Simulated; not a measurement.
How long does PBE0 take for C2H2LiP?

C2H2LiP has 6 atoms, and is taken here as neutral and with spin multiplicity 3, which need not be its ground state. A run at the PBE0/def2-TZVPD level (152 basis functions) took 18 s, on 2 threads of an Arm Neoverse V1. Every run below took under a minute.

Neighbour distances include: C–P 1.60 Å, Li–P 2.42 Å, C–C 1.35 Å, Li–C 1.97 to 2.24 Å. Single point, computed with an electronic-structure code. Settings: def2-TZVPD (152 functions); unrestricted. PBE0 took 18 s on 2 threads of an Arm Neoverse V1. Result: energy −425.96127 hartree.

Another geometry was used too. Neighbour distances include: C–P 1.61 Å, Li–P 2.47 Å, C–C 1.36 Å, Li–C 1.99 to 2.23 Å. Single point, computed with an electronic-structure code. Settings: def2-SVP (65 functions); unrestricted; no search from other starts. r²SCAN-D4 took 2.7 s on 2 threads of an Arm Neoverse V1. Result: energy −425.92188 hartree.

The PBE0/def2-TZVPD run was launched with:
    dft run input.yaml --threads 2 --pin off --max-ram 4350MiB --events-out events.jsonl --progress --plain --runs-dir runs

Each time is the wall time of a single run on a shared host, where other jobs can slow it. The program was a development build of December 2026, and later builds may differ in speed. Unless noted, its times include a search for a lower state from other starts. Results belong to these settings; their convergence is not shown here.
